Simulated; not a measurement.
# C5H6O at 8 levels of theory: results, times and hardware

C5H6O has 12 atoms, and is taken here with a charge of +1 and with spin multiplicity 2. A run at the CCSD(T)/def2-TZVPP level (270 basis functions) needed 23 s, on one NVIDIA H100 GPU and 2 threads of an AMD EPYC 7R13 (Zen 3). Every run below took under a minute.

Neighbour distances: C–O 1.35 to 1.36 Å, C–C 1.35 to 1.48 Å, C–H 1.08 to 1.09 Å. Single points, computed with an electronic-structure code. Settings: unrestricted.

| Method | Basis | Energy (hartree) | Correlation energy (hartree) | Wall time | Hardware | Notes |
| --- | --- | --- | --- | --- | --- | --- |
| PBE-D4 | def2-TZVPP (270 functions) | −268.81709 | – | 6.0 s | 2 threads, AMD EPYC 7R13 (Zen 3) |  |
| r²SCAN-D4 | def2-TZVPP (270 functions) | −268.99545 | – | 12 s | 2 threads, AMD EPYC 7R13 (Zen 3) |  |
| B3LYP-D4 | def2-TZVPP (270 functions) | −269.15945 | – | 9.0 s | 2 threads, AMD EPYC 7R13 (Zen 3) |  |
| PBE0-D4 | def2-TZVPP (270 functions) | −268.83515 | – | 8.0 s | 2 threads, AMD EPYC 7R13 (Zen 3) |  |
| ωB97M-V | def2-TZVPP (270 functions) | −269.03404 | – | 28 s | 2 threads, AMD EPYC 7R13 (Zen 3) |  |
| B2PLYP | def2-TZVPP (270 functions) | −268.91506 | – | 20 s | 2 threads, AMD EPYC 7R13 (Zen 3) | 6 frozen orbitals |
| MP2 | def2-QZVPP (522 functions) | −268.56724 | −1.04268 | 5.5 s | 1 × NVIDIA H100 + 2 threads, AMD EPYC 7R13 (Zen 3) | 6 frozen orbitals |
| CCSD(T) | def2-TZVPP (270 functions) | −268.57466 | −1.06187 | 23 s | 1 × NVIDIA H100 + 2 threads, AMD EPYC 7R13 (Zen 3) | 6 frozen orbitals |

No ratio to PBE-D4/def2-TZVPP is drawn for the higher levels, because of different hardware or settings or searches for a lower state.

The CCSD(T)/def2-TZVPP run was launched with `dft run in.yaml --threads 2 --pin off --events-out ev --progress --plain --max-ram 22528MiB --backend cuda --devices 0, --max-vram 18GiB`.

Times are wall-clock times, each measured once on a shared host, where other jobs can slow it. Other jobs may have used the GPU too. The program was a development build of December 2026, and later builds may differ in speed. Unless noted, its times include a search for a lower state from other starts. The results hold for the settings shown, and need not be converged.
